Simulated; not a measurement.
Timings for Rb2Cl: PBE, CCSD(T) and more

Rb2Cl has 3 atoms, and is taken here with a charge of +1 and with spin multiplicity 1. A run at the CCSD(T)/def2-TZVPP level (122 basis functions) needed 1.2 s, on 4 threads of an AMD EPYC 9B45 (Zen 5), building on an earlier run. Every run below took under ten seconds.

Neighbour distances: Rb–Rb 4.45 Å, Rb–Cl 3.03 Å. Single points, computed with an electronic-structure code. Settings: core potential. Each one ran with 4 threads of an AMD EPYC 9B45 (Zen 5).

Method     Basis                       Energy (hartree)  Correlation energy (hartree)  HOMO–LUMO gap (eV)  Wall time  Notes
PBE-D4     def2-TZVP (103 functions)   −508.16522        –                             3.55                0.40 s     no search from other starts; started from an earlier run
r²SCAN-D4  def2-TZVP (103 functions)   −508.36152        –                             4.55                0.70 s     no search from other starts; started from an earlier run
PBE0-D4    def2-TZVP (103 functions)   −508.20559        –                             5.40                0.45 s
CCSD(T)    def2-TZVPP (122 functions)  −507.52860        −0.42783                      –                   1.2 s      5 frozen orbitals; no search from other starts; started from an earlier run

No ratio to PBE-D4/def2-TZVP is drawn for r²SCAN-D4/def2-TZVP, PBE0-D4/def2-TZVP or CCSD(T)/def2-TZVPP, because of different settings or a start from an earlier run.

The CCSD(T)/def2-TZVPP run was launched with:
    dft run in.yaml --threads 4 --pin off --events-out ev --progress --plain --max-ram 3916MiB

Times are wall-clock times, each measured once on a host shared with other jobs, which makes it rough. The program was a development build of December 2026, and later builds may differ in speed. Unless noted, its times include a search for a lower state from other starts. Results belong to these settings; their convergence is not shown here.
